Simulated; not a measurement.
# What r²SCAN and CCSD(T) cost for C3H5BS

C3H5BS (SMILES BC#CCS) has 10 atoms, and is taken here as neutral and with spin multiplicity 1. A run at the CCSD(T)/def2-SVP level (99 basis functions) finished in 7.5 s, on 2 threads of an Intel Xeon Platinum 8259CL (Cascade Lake).

Neighbour distances include: C–S 1.85 Å, C–C 1.23 to 1.45 Å, B–C 1.50 Å, S–H 1.35 Å. Single points, run with an electronic-structure code. Hardware for each run: 2 threads of an Intel Xeon Platinum 8259CL (Cascade Lake).

| Method | Basis | Energy (hartree) | Correlation energy (hartree) | Wall time | Notes |
| --- | --- | --- | --- | --- | --- |
| MP2 | def2-TZVPP (236 functions) | −539.46360 | −0.74231 | 7.5 s | 9 frozen orbitals |
| CCSD(T) | def2-SVP (99 functions) | −539.10048 | −0.67465 | 7.5 s | 9 frozen orbitals |

No ratio is drawn from the two times, since the runs differ in settings.

Another geometry was used too. Neighbour distances include: C–S 1.85 Å, C–C 1.21 to 1.43 Å, B–C 1.49 Å, S–H 1.33 Å. Single point, computed with an electronic-structure code. Settings: def2-SVP (99 functions); no search from other starts. r²SCAN-D4 took 1.5 s on 2 threads of an Intel Xeon Platinum 8259CL (Cascade Lake). Result: energy −539.93244 hartree, HOMO–LUMO gap 3.16 eV.

The CCSD(T)/def2-SVP run was launched with `dft run input.yaml --threads 2 --pin off --max-ram 5220MiB --events-out events.jsonl --progress --plain --runs-dir runs`.

Each time is the wall time of a single run on a host shared with other jobs, which makes it rough. The times of the program are those of a development build of December 2026. Unless noted, its times include a search for a lower state from other starts. The results hold for the settings shown, and need not be converged.
